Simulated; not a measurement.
# AlBCl at 13 levels of theory: results, times and hardware

AlBCl has 3 atoms, and is taken here with a charge of +1 and with spin multiplicity 5, which need not be its ground state. A run at the CCSDTQ/STO-3G level (23 basis functions) finished in 98 s, on 1 thread of an AMD EPYC. Every run below took under five minutes.

Neighbour distances: B–Cl 1.70 Å, Al–B 1.93 Å. Single points, run with an electronic-structure code. Each one ran with 1 thread of an AMD EPYC.

| Method | Basis | Energy (hartree) | Correlation energy (hartree) | Wall time | Notes |
| --- | --- | --- | --- | --- | --- |
| LDA | cc-pVDZ (50 functions) | −724.11889 | – | 14 s | unrestricted |
| PBE | cc-pVDZ (50 functions) | −726.58878 | – | 28 s | unrestricted |
| r²SCAN | cc-pVDZ (50 functions) | −726.88149 | – | 50 s | unrestricted |
| HF | cc-pVDZ (50 functions) | −725.64279 | – | 5.0 s | unrestricted |
| B3LYP | cc-pVDZ (50 functions) | −726.97399 | – | 17 s | unrestricted |
| PBE0 | cc-pVDZ (50 functions) | −726.64563 | – | 20 s | unrestricted |
| ωB97M-V | cc-pVDZ (50 functions) | −726.88675 | – | 21 s | unrestricted |
| B2PLYP | cc-pVDZ (50 functions) | −726.64639 | – | 8.1 s | 11 frozen orbitals; unrestricted |
| RPA@PBE | cc-pVDZ (50 functions) | −726.01267 | −0.41998 | 37 s | 11 frozen orbitals; unrestricted |
| MRCISD+Q(8,6) | 6-31G (35 functions) | −725.65627 | – | 13 s | frozen core; restricted open-shell; density fitting |
| CCSD(T) | cc-pVDZ (50 functions) | −725.87190 | −0.22911 | 33 s | 11 frozen orbitals; unrestricted |
| CCSDT(Q) | cc-pVDZ (50 functions) | −725.87390 | −0.23111 | 1.9 min | 11 frozen orbitals; unrestricted |
| CCSDTQ | STO-3G (23 functions) | −717.58277 | −0.07014 | 98 s | 11 frozen orbitals; restricted open-shell; no search from other starts |

No ratio to PBE/cc-pVDZ is drawn for the higher levels, because of different settings or searches for a lower state. CCSDT(Q)/cc-pVDZ lies 2.00 millihartree below CCSD(T)/cc-pVDZ. A busy host probably lengthened the run of HF/cc-pVDZ.

The CCSDTQ/STO-3G run was launched with `dft run in.yaml --threads 1 --pin off --events-out ev --progress --plain --max-ram 2393MiB`.

Times are wall-clock times, each measured once on a shared host, where other jobs can slow it. The program was a development build of December 2026, and later builds may differ in speed. Unless noted, its times include a search for a lower state from other starts. Results belong to these settings; their convergence is not shown here.
